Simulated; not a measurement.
# The cost of calculations on Ga8N8H22

Ga8N8H22 has 38 atoms, and is taken here as neutral and with spin multiplicity 3, which need not be its ground state. A run at the PBE0-D4/def2-TZVP level (764 basis functions) needed 3.2 min, on one NVIDIA H100 GPU and 2 threads of an AMD EPYC 7R13 (Zen 3).

Neighbour distances: Ga–N 1.94 to 2.03 Å, Ga–H 1.56 to 1.58 Å, N–H 1.02 to 1.03 Å. Single points, computed with an electronic-structure code. Settings: unrestricted; density fitting. Each run used one NVIDIA H100 GPU and 2 threads of an AMD EPYC 7R13 (Zen 3).
- PBE-D4 (def2-TZVP, 764 functions; no search from other starts; started from an earlier run): 12 s; energy −15847.75676 hartree
- PBE0-D4 (def2-TZVP, 764 functions; no search from other starts): 3.2 min; energy −15848.08846 hartree
- r²SCAN0-D3(BJ) (cc-pVDZ, 438 functions; scalar-relativistic): 30 s; energy −15970.06539 hartree

No ratio to PBE-D4/def2-TZVP is drawn for PBE0-D4/def2-TZVP or r²SCAN0-D3(BJ)/cc-pVDZ, since the runs differ in settings.

The PBE0-D4/def2-TZVP run was launched with `dft run in.yaml --threads 2 --pin off --events-out ev --progress --plain --max-ram 32768MiB --backend cuda --devices 0, --max-vram 18GiB`.

Each time is the wall time of a single run on a host shared with other jobs, which makes it rough. Other jobs may have used the GPU too. The program was a development build of December 2026, and later builds may differ in speed. Unless noted, its times include a search for a lower state from other starts. The results hold for the settings shown, and need not be converged.
